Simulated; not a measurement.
# The cost of calculations on C3H3BBrNS

C3H3BBrNS (SMILES Bc1nc(Br)cs1) has 10 atoms, and is taken here as neutral and with spin multiplicity 1. A run at the CCSD(T)/def2-SVP level (135 basis functions) needed 25 s, on 2 threads of an Intel Xeon 6975P-C (Granite Rapids). Every run below took under a minute.

Neighbour distances include: C–Br 1.89 Å, C–S 1.71 to 1.77 Å, C–N 1.33 to 1.34 Å, C–C 1.39 Å. Single points, computed with an electronic-structure code. Each run used 2 threads of an Intel Xeon 6975P-C (Granite Rapids).

| Method | Basis | Energy (hartree) | Correlation energy (hartree) | Wall time | Notes |
| --- | --- | --- | --- | --- | --- |
| MP2 | def2-TZVPP (287 functions) | −3165.69238 | −1.21957 | 18 s | 19 frozen orbitals |
| CCSD(T) | def2-SVP (135 functions) | −3164.86417 | −1.06828 | 25 s | 19 frozen orbitals |

No cost ratio is given, since the runs differ in settings.

Another geometry was used too. Neighbour distances include: C–Br 1.88 Å, C–S 1.70 to 1.78 Å, C–N 1.30 to 1.33 Å, C–C 1.37 Å. Single point, computed with an electronic-structure code. Settings: def2-SVP (135 functions); no search from other starts. r²SCAN-D4 took 2.0 s on 2 threads of an Intel Xeon 6975P-C (Granite Rapids). Result: energy −3167.31648 hartree, HOMO–LUMO gap 3.18 eV.

The CCSD(T)/def2-SVP run was launched with `dft run input.yaml --threads 2 --pin off --max-ram 5220MiB --events-out events.jsonl --progress --plain --runs-dir runs`.

Each time is the wall time of a single run on a shared host, where other jobs can slow it. The times of the program are those of a development build of December 2026. Unless noted, its times include a search for a lower state from other starts. Results belong to these settings; their convergence is not shown here.
